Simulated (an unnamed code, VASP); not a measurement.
# What PBEsol and HSE06 cost for CdZn3Se4

The system is an interface cell of composition CdZn3Se4. A run at the HSE06 level (8 atoms, 4×4×1 k mesh) took 21 min in VASP, with 4 MPI ranks on an Intel Xeon Platinum 8375C (Ice Lake).

Cell: 8 atoms, edges of 4.299, 4.299 and 10.621 Å, angles of 90°. Single points with forces and stress, run with VASP 6.6.1. Settings: plane waves to 400 eV with PAW (Cd, Se, Zn); no spin polarisation.
- PBEsol (6×6×2 mesh): 3.0 min with 1 MPI rank on an Intel Xeon Platinum 8375C (Ice Lake); gap 0.64 eV, largest force 0.025 eV/Å
- HSE06 (4×4×1 mesh): 21 min with 4 MPI ranks on an Intel Xeon Platinum 8375C (Ice Lake); gap 1.80 eV, largest force 0.009 eV/Å

No cost ratio is given, since the runs differ in hardware and settings. The time of HSE06 includes a first step with PBE, which took 24 s.

The cell is the same as above. Single point with forces, populations and analysis of states, computed with the unnamed code. Settings: plane waves to 420 eV with PAW; a 4×4×1 k mesh; no spin polarisation. HSE06 result: gap 1.81 eV, largest force 0.023 eV/Å.

Each step of the HSE06 (VASP) run was launched with `mpirun -np 4 vasp_std > vasp.out`.

Each time is the wall time of a single run on a shared host, where other jobs can slow it. Gaps lie between the cell's highest filled and lowest empty level on the k mesh. Results belong to these settings; their convergence is not shown here.
